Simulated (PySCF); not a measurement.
[The picture that belongs here is missing.]

*CH$_{4}$N$_{2}$, SMILES `N.C#N`. Non-covalent interaction surfaces between the fragments (reduced density gradient s = 0.6, coloured by sign(λ₂)ρ in a.u.). Fragment A: H3N (atoms 1–4); fragment B: CHN.*

Level of theory: HF/def2-TZVP (PySCF), at a geometry from GFN2-xTB.

Interpret the surfaces between the fragments.

Bond critical points between the fragments: H4···N6, hydrogen bond, 2.27 Å, ρ = 0.011 a.u. The strongest appears blue-green.

How strongly are they bound?

The counterpoise-corrected interaction energy of the frozen fragments is −0.4 kcal/mol without dispersion correction and −2.1 kcal/mol with D3(BJ).

Command: `OMP_NUM_THREADS=1 python input.py`. 2.1 s on 1 thread of Intel(R) Xeon(R) Processor @ 2.30GHz, with other jobs on the host, peak memory 0.2 GiB
